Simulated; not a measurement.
# BeBr at 12 levels of theory: results, times and hardware

BeBr has 2 atoms, and is taken here with a charge of +1 and with spin multiplicity 5, which need not be its ground state. A run at the CCSDT(Q)/cc-pVDZ level (41 basis functions) finished in 34 s, on 1 thread of an AMD EPYC. Every run below took under a minute.

Neighbour distances: Be–Br 2.28 Å. Single points, computed with an electronic-structure code. Settings: cc-pVDZ (41 functions). Each run used 1 thread of an AMD EPYC.

| Method | Energy (hartree) | Correlation energy (hartree) | Wall time | Notes |
| --- | --- | --- | --- | --- |
| LDA | −2584.38966 | – | 4.7 s | unrestricted |
| PBE | −2587.76960 | – | 9.0 s | unrestricted |
| r²SCAN | −2588.16284 | – | 28 s | unrestricted; also forces |
| HF | −2586.43273 | – | 7.0 s | unrestricted |
| B3LYP | −2588.21747 | – | 4.2 s | unrestricted |
| PBE0 | −2587.86644 | – | 4.8 s | unrestricted; also forces |
| ωB97X-V | −2587.93765 | – | 15 s | unrestricted |
| B2PLYP | −2587.73994 | – | 12 s | 15 frozen orbitals; unrestricted |
| RPA@PBE | −2586.60866 | −0.18930 | 24 s | 15 frozen orbitals; unrestricted |
| MRCISD+Q(6,6) | −2586.53553 | – | 21 s | frozen core; restricted open-shell |
| CCSD(T) | −2586.53514 | −0.10240 | 27 s | 15 frozen orbitals; unrestricted; also forces |
| CCSDT(Q) | −2586.53568 | −0.10294 | 34 s | 15 frozen orbitals; unrestricted |

No ratio to PBE is drawn for the higher levels, because of different settings or searches for a lower state. CCSDT(Q) lies 0.54 millihartree below CCSD(T). A busy host probably lengthened the runs of HF and CCSD(T).

The CCSDT(Q) run was launched with `dft run in.yaml --threads 1 --pin off --events-out ev --progress --plain --max-ram 2393MiB`.

Each time is the wall time of a single run on a host shared with other jobs, which makes it rough. The program was a development build of December 2026, and later builds may differ in speed. Unless noted, its times include a search for a lower state from other starts. The results hold for the settings shown, and need not be converged.
